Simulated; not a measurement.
What r²SCAN and PBE0 cost for C2H4FLiSi

C2H4FLiSi has 9 atoms, and is taken here as neutral and with spin multiplicity 3, which need not be its ground state. A run at the PBE0/def2-TZVPD level (210 basis functions) needed 66 s, on 1 thread of an Arm Neoverse V1.

Neighbour distances include: Si–F 1.70 Å, Si–C 1.84 Å, Li–Si 2.91 Å, C–C 1.37 Å. Single point, run with an electronic-structure code. Settings: def2-TZVPD (210 functions); unrestricted. PBE0 took 66 s on 1 thread of an Arm Neoverse V1. Result: energy −475.12915 hartree.

Another geometry was used too. Neighbour distances include: Si–F 1.68 Å, Si–C 1.86 Å, Li–Si 2.89 Å, C–C 1.35 Å. Single point, run with an electronic-structure code. Settings: def2-SVP (89 functions); unrestricted; no search from other starts. r²SCAN-D4 took 9.9 s on 1 thread of an Arm Neoverse V1. Result: energy −475.02207 hartree.

The PBE0/def2-TZVPD run was launched with:
    dft run input.yaml --threads 1 --pin off --max-ram 2610MiB --events-out events.jsonl --progress --plain --runs-dir runs

Times are wall-clock times, each measured once on a shared host, where other jobs can slow it. The program was a development build of December 2026, and later builds may differ in speed. Unless noted, its times include a search for a lower state from other starts. The results hold for the settings shown, and need not be converged.
